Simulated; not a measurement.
# InSiNH4TeF2 at 11 levels of theory: results, times and hardware

InSiNH4TeF2 has 10 atoms, and is taken here as neutral and with spin multiplicity 1. A run at the CCSD(T)/def2-TZVPP level (291 basis functions) needed 9.0 s, on one NVIDIA H100 GPU and 2 threads of an AMD EPYC 7R13 (Zen 3). Every run below took under ten seconds.

Neighbour distances include: In–Te 2.83 Å, Si–Te 2.41 Å, In–N 2.39 Å, Si–F 1.59 Å. Single points, computed with an electronic-structure code. Settings: core potential. Hardware for each run: one NVIDIA H100 GPU and 2 threads of an AMD EPYC 7R13 (Zen 3).

| Method | Basis | Energy (hartree) | Correlation energy (hartree) | HOMO–LUMO gap (eV) | Dipole (D) | Wall time | Notes |
| --- | --- | --- | --- | --- | --- | --- | --- |
| LDA | def2-TZVPP (291 functions) | −1001.27694 | – | 3.66 | – | 1.8 s |  |
| BLYP-D4 | def2-TZVPP (291 functions) | −1004.73809 | – | 3.62 | – | 1.9 s |  |
| B97M-V | def2-TZVPP (291 functions) | −1004.69854 | – | 4.09 | – | 2.5 s |  |
| r²SCAN-D4 | def2-TZVPP (291 functions) | −1004.90514 | – | 4.27 | 3.22 | 2.4 s | also forces |
| HSE06-D4 | def2-TZVPP (291 functions) | −1004.48284 | – | 4.70 | – | 1.9 s |  |
| PBE0-D4 | def2-TZVPP (291 functions) | −1004.50382 | – | 5.44 | – | 1.7 s |  |
| r²SCANh-D4 | def2-TZVPP (291 functions) | −1004.86545 | – | 4.88 | – | 1.9 s |  |
| PBE-QIDH | def2-TZVPP (291 functions) | −1004.01900 | – | – | – | 2.6 s | 16 frozen orbitals |
| MP2 | def2-QZVPP (525 functions) | −1003.20243 | −2.01106 | – | – | 3.8 s | 16 frozen orbitals |
| RPA@PBE | def2-TZVPP (291 functions) | −1003.35286 | −2.27675 | – | – | 4.2 s | 16 frozen orbitals |
| CCSD(T) | def2-TZVPP (291 functions) | −1002.78616 | −1.61959 | – | – | 9.0 s | 16 frozen orbitals |

No ratio to LDA/def2-TZVPP is drawn for the higher levels, because of different settings or a GPU on a shared host.

The CCSD(T)/def2-TZVPP run was launched with `dft run in.yaml --threads 2 --pin off --events-out ev --progress --plain --max-ram 20480MiB --backend cuda --devices 0, --max-vram 18GiB`.

Each time is the wall time of a single run on a host shared with other jobs, which makes it rough. Other jobs may have used the GPU too. The program was a development build of December 2026, and later builds may differ in speed. Unless noted, its times include a search for a lower state from other starts. Results belong to these settings; their convergence is not shown here.
